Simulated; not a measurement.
# Ga64CP64 at 2 levels of theory: results, times and hardware

The system is a supercell of composition Ga64CP64. A run at the HSE06 level (129 atoms, 1×1×1 shifted k mesh) finished in 1.7 min, on one NVIDIA H100 GPU and 4 threads of an AMD EPYC 7R13 (Zen 3). Every run below took under five minutes.

Cell: 129 atoms, edges of 15.420 Å, angles of 60°, 20.10 Å³ per atom. Single points with forces, computed with an electronic-structure code. Settings: a 1×1×1 shifted k mesh; no spin polarisation. Each run used one NVIDIA H100 GPU and 4 threads of an AMD EPYC 7R13 (Zen 3).

| Method | Basis | Gap (eV) | Largest force (eV/Å) | Wall time |
| --- | --- | --- | --- | --- |
| r²SCAN | PAW (an earlier set), 500 eV | 1.13 | 0.235 | 7.5 s |
| HSE06 | PAW (an earlier set), 420 eV | 1.51 | 0.277 | 1.7 min |

No cost ratio is given, since the runs differ in settings.

Each time is the wall time of a single run on a host shared with other jobs, which makes it rough. Other jobs may have used the GPU too. The times of the program are those of a development build of December 2026. Gaps lie between the cell's highest filled and lowest empty level on the k mesh. Results belong to these settings; their convergence is not shown here.
